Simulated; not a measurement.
# What HF and r²SCAN cost for C2H4BK

C2H4BK (SMILES [K][B]1CC1) has 8 atoms, and is taken here as neutral and with spin multiplicity 1. A run at the r²SCAN-D4/def2-SVP level (86 basis functions) finished in 0.94 s, on 2 threads of an Intel Xeon 6975P-C (Granite Rapids). Every run below took under ten seconds.

Neighbour distances: K–B 2.57 Å, C–C 1.52 Å, B–C 1.56 Å, C–H 1.09 Å. Single points, computed with an electronic-structure code. Each one ran with 2 threads of an Intel Xeon 6975P-C (Granite Rapids).
- r²SCAN-D4 (def2-SVP, 86 functions; no search from other starts): 0.94 s; energy −703.02658 hartree
- HF (STO-3G, 32 functions): 0.10 s; energy −694.47826 hartree

No ratio is drawn from the two times, since the runs differ in settings.

The r²SCAN-D4/def2-SVP run was launched with `dft run input.yaml --threads 2 --pin off --max-ram 4350MiB --events-out events.jsonl --progress --plain --runs-dir runs`.

Times are wall-clock times, each measured once on a shared host, where other jobs can slow it. The times of the program are those of a development build of December 2026. Unless noted, its times include a search for a lower state from other starts. The results hold for the settings shown, and need not be converged.
